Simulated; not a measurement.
# B2Cl2F4 at 2 levels of theory: results, times and hardware

B2Cl2F4 (SMILES F[B-]1(F)[Cl+][B-](F)(F)[Cl+]1) has 8 atoms, and is taken here as neutral and with spin multiplicity 3, which need not be its ground state. A run at the PBE0/def2-SVPD level (186 basis functions) finished in 52 s, on 2 threads of an Arm Neoverse V2. Every run below took under a minute.

Neighbour distances: B–Cl 1.99 Å, B–F 1.32 Å. Single point, run with an electronic-structure code. Settings: def2-SVPD (186 functions); unrestricted. PBE0 took 52 s on 2 threads of an Arm Neoverse V2. Result: energy −1368.15995 hartree.

Another geometry was used too. Neighbour distances: B–Cl 1.96 Å, B–F 1.32 Å. Single point, run with an electronic-structure code. Settings: def2-SVP (120 functions); unrestricted; no search from other starts. r²SCAN-D4 took 6.3 s on 2 threads of an Arm Neoverse V2. Result: energy −1368.61284 hartree.

The PBE0/def2-SVPD run was launched with `dft run input.yaml --threads 2 --pin off --max-ram 5220MiB --events-out events.jsonl --progress --plain --runs-dir runs`.

Times are wall-clock times, each measured once on a shared host, where other jobs can slow it. The program was a development build of December 2026, and later builds may differ in speed. Unless noted, its times include a search for a lower state from other starts. Results belong to these settings; their convergence is not shown here.
